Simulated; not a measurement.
C2H7CdNO at 2 levels of theory: results, times and hardware

C2H7CdNO has 12 atoms, and is taken here as neutral and with spin multiplicity 1. A run at the r²SCAN-D4/def2-SVP level (122 basis functions) finished in 3.6 s, on 2 threads of an Arm Neoverse V1. Every run below took under ten seconds.

Neighbour distances include: Cd–C 2.39 Å, C–N 1.41 Å, C–C 1.52 Å, O–H 0.96 to 0.98 Å. No bond of normal length joins C2H5CdN and H2O, which come within 1.86 Å. Single points, computed with an electronic-structure code. Each run used 2 threads of an Arm Neoverse V1.

Method     Basis                     Energy (hartree)  HOMO–LUMO gap (eV)  Wall time  Notes
r²SCAN-D4  def2-SVP (122 functions)  −377.82353        1.73                3.6 s      no search from other starts; core potential
HF         STO-3G (54 functions)     −5617.85966       –                   0.70 s

No ratio is drawn from the two times, since the runs differ in settings.

The r²SCAN-D4/def2-SVP run was launched with:
    dft run input.yaml --threads 2 --pin off --max-ram 5220MiB --events-out events.jsonl --progress --plain --runs-dir runs

Times are wall-clock times, each measured once on a host shared with other jobs, which makes it rough. The times of the program are those of a development build of December 2026. Unless noted, its times include a search for a lower state from other starts. The results hold for the settings shown, and need not be converged.
